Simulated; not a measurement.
# CH5FGa: results and run times by method

CH5FGa (SMILES F[CH2][GaH3-]) has 8 atoms, and is taken here with a charge of −1 and with spin multiplicity 1. A run at the CCSD(T)/def2-SVPD level (121 basis functions) finished in 16 s, on 2 threads of an Intel Xeon at 2.7 GHz.

Neighbour distances: Ga–C 2.08 Å, C–F 1.47 Å, Ga–H 1.63 to 1.64 Å, C–H 1.11 Å. Single points, computed with an electronic-structure code. Hardware for each run: 2 threads of an Intel Xeon at 2.7 GHz.

| Method | Basis | Energy (hartree) | Correlation energy (hartree) | HOMO–LUMO gap (eV) | Wall time | Notes |
| --- | --- | --- | --- | --- | --- | --- |
| PBE0 | def2-TZVPD (176 functions) | −2065.47336 | – | 6.33 | 3.9 s | also forces |
| MP2 | def2-TZVPPD (216 functions) | −2064.20764 | −0.70214 | – | 5.4 s | 11 frozen orbitals |
| CCSD(T) | def2-SVPD (121 functions) | −2063.73992 | −0.64444 | – | 16 s | 11 frozen orbitals |

No ratio to PBE0/def2-TZVPD is drawn for MP2/def2-TZVPPD or CCSD(T)/def2-SVPD, since the runs differ in settings.

The CCSD(T)/def2-SVPD run was launched with `dft run input.yaml --threads 2 --pin off --max-ram 4350MiB --events-out events.jsonl --progress --plain --runs-dir runs`.

Each time is the wall time of a single run on a host shared with other jobs, which makes it rough. The times of the program are those of a development build of December 2026. Unless noted, its times include a search for a lower state from other starts. The results hold for the settings shown, and need not be converged.
